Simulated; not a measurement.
# What PBE and CCSD(T) cost for Ag3H4

Ag3H4 has 7 atoms, and is taken here with a charge of −1 and with spin multiplicity 1. A run at the CCSD(T)/def2-TZVPD level (156 basis functions) finished in 2.2 min, on 4 threads of an Arm Neoverse V2, building on an earlier run. Every run below took under five minutes.

Neighbour distances: Ag–Ag 2.80 Å, Ag–H 1.65 to 1.77 Å. Single points, run with an electronic-structure code. Settings: def2-TZVPD (156 functions); no search from other starts; core potential; started from an earlier run. Hardware for each run: 4 threads of an Arm Neoverse V2.

| Method | Energy (hartree) | Correlation energy (hartree) | HOMO–LUMO gap (eV) | Wall time | Notes |
| --- | --- | --- | --- | --- | --- |
| PBE-D4 | −443.51066 | – | 3.62 | 1.4 s |  |
| r²SCAN-D4 | −443.62417 | – | 4.05 | 3.4 s |  |
| B3LYP-D4 | −443.65183 | – | 4.89 | 1.9 s |  |
| CAM-B3LYP-D4 | −443.37237 | – | 7.20 | 1.9 s |  |
| HSE06-D4 | −443.43961 | – | 4.50 | 1.9 s |  |
| B2PLYP | −443.01237 | – | – | 3.5 s | no frozen orbitals |
| RPA@PBE | −442.69463 | −2.09409 | – | 4.0 s | no frozen orbitals |
| CCSD(T) | −442.21299 | −1.53734 | – | 2.2 min | no frozen orbitals |

No ratio to PBE-D4 is drawn for the higher levels, because of a start from an earlier run.

The CCSD(T) run was launched with `dft run in.yaml --threads 4 --pin off --events-out ev --progress --plain --max-ram 3916MiB`.

Each time is the wall time of a single run on a shared host, where other jobs can slow it. The times of the program are those of a development build of December 2026. The results hold for the settings shown, and need not be converged.
